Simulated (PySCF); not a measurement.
# What ωB97X and PBE0 cost for C5H6P

C5H6P (SMILES C1=C[CH+]CP=C1) has 12 atoms, and is taken here with a charge of +1 and with spin multiplicity 1. An NMR calculation at the PBE0/pcSseg-1 level (139 basis functions) took 11 s in PySCF, on 1 thread of an Arm Neoverse V1.

Neighbour distances: C–P 1.72 to 1.82 Å, C–C 1.37 to 1.46 Å, C–H 1.09 to 1.12 Å. NMR calculation, computed with PySCF 2.14.0 (with in-house routines). Settings: pcSseg-1 (139 functions); density fitting. PBE0 took 11 s on 1 thread of an Arm Neoverse V1. Result: mean C shielding 33.0 ppm, mean H shielding 23.09 ppm, HOMO–LUMO gap 4.20 eV.

The geometry is the same as above. Single point, run with PySCF 2.14.0 (with in-house routines). Settings: def2-TZVP (228 functions); density fitting; continuum solvent, chloroform. ωB97X-D3(BJ) took 13 s on 1 thread of an Arm Neoverse V1. Result: energy −535.43727 hartree, HOMO–LUMO gap 8.25 eV.

Each time is the wall time of a single run on a shared host, where other jobs can slow it. The results hold for the settings shown, and need not be converged.
